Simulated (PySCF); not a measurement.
# What ωB97X-D and PBE0 cost for C7H12BF

C7H12BF (SMILES CC(=CF)C1BCCC1) has 21 atoms, and is taken here as neutral and with spin multiplicity 1. An NMR calculation at the PBE0/pcSseg-1 level (213 basis functions) took 77 s in PySCF, on 1 thread of an Arm Neoverse N1.

Neighbour distances include: C–F 1.34 Å, C–C 1.33 to 1.54 Å, B–C 1.57 Å, C–H 1.09 to 1.12 Å. NMR calculations, computed with PySCF 2.14.0 (with in-house routines). Settings: pcSseg-1 (213 functions); density fitting. Each one ran with 1 thread of an Arm Neoverse N1.
- PBE0 (continuum solvent, dichloromethane): 77 s; mean C shielding 121.2 ppm, mean H shielding 28.62 ppm, HOMO–LUMO gap 5.96 eV
- ωB97X-D: 94 s; mean C shielding 121.8 ppm, mean H shielding 28.88 ppm, HOMO–LUMO gap 9.59 eV

No ratio is drawn from the two times, since the runs differ in settings.

Each time is the wall time of a single run on a shared host, where other jobs can slow it. The results hold for the settings shown, and need not be converged.
